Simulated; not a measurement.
GeH2OF at 8 levels of theory: results, times and hardware

GeH2OF has 5 atoms, and is taken here as neutral and with spin multiplicity 2. A run at the CCSD(T)/def2-SVP level (70 basis functions) finished in 12 s, on 1 thread of an Arm Neoverse V2. Every run below took under a minute.

Neighbour distances: Ge–F 1.76 Å, Ge–O 1.79 Å, Ge–H 1.57 Å, O–H 0.97 Å. Single points, computed with an electronic-structure code. Settings: def2-SVP (70 functions); unrestricted. Hardware for each run: 1 thread of an Arm Neoverse V2.

Method   Energy (hartree)  Correlation energy (hartree)  Wall time  Notes
PBE      −2252.39764       –                             1.6 s
r²SCAN   −2252.80261       –                             4.8 s
HF       −2250.44779       –                             0.74 s
B3LYP    −2252.92978       –                             2.4 s
PBE0-D4  −2252.44912       –                             2.8 s
ωB97M-V  −2252.71755       –                             13 s
MP2      −2251.03555       −0.58776                      0.86 s     11 frozen orbitals
CCSD(T)  −2251.05435       −0.60656                      12 s       11 frozen orbitals

No ratio to PBE is drawn for the higher levels, because of different settings or searches for a lower state. MP2 gives 97 % of the correlation energy of CCSD(T).

The CCSD(T) run was launched with:
    dft run in.yaml --threads 1 --pin off --max-ram 3480MiB --events-out events.jsonl --progress --plain --runs-dir runs

Times are wall-clock times, each measured once on a shared host, where other jobs can slow it. The times of the program are those of a development build of December 2026. Unless noted, its times include a search for a lower state from other starts. Results belong to these settings; their convergence is not shown here.
